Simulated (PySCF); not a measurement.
# What PW91 and PBE0 cost for BSi3H9O3

BSi3H9O3 (SMILES OB(O)[SiH2]O[SiH2][SiH3]) has 16 atoms, and is taken here as neutral and with spin multiplicity 1. An NMR calculation at the PBE0/pcSseg-1 level (185 basis functions) finished in 22 s in PySCF, on 1 thread of an Arm Neoverse V2. Every run below took under a minute.

Neighbour distances include: Si–Si 2.30 Å, Si–O 1.63 to 1.64 Å, B–Si 1.97 Å, B–O 1.35 to 1.36 Å. NMR calculations, run with PySCF 2.14.0 (with in-house routines). Settings: density fitting. Each run used 1 thread of an Arm Neoverse V2.
- PW91 (def2-SVPD, 233 functions; also field gradients): 41 s; mean H shielding 26.92 ppm, HOMO–LUMO gap 5.24 eV
- B97-2 (pcSseg-1, 185 functions): 20 s; mean H shielding 27.24 ppm, HOMO–LUMO gap 7.22 eV
- PBE0 (pcSseg-1, 185 functions; also field gradients): 22 s; mean H shielding 27.04 ppm, HOMO–LUMO gap 7.42 eV

No ratio to PW91/def2-SVPD is drawn for B97-2/pcSseg-1 or PBE0/pcSseg-1, since the runs differ in settings.

Each time is the wall time of a single run on a shared host, where other jobs can slow it. Results belong to these settings; their convergence is not shown here.
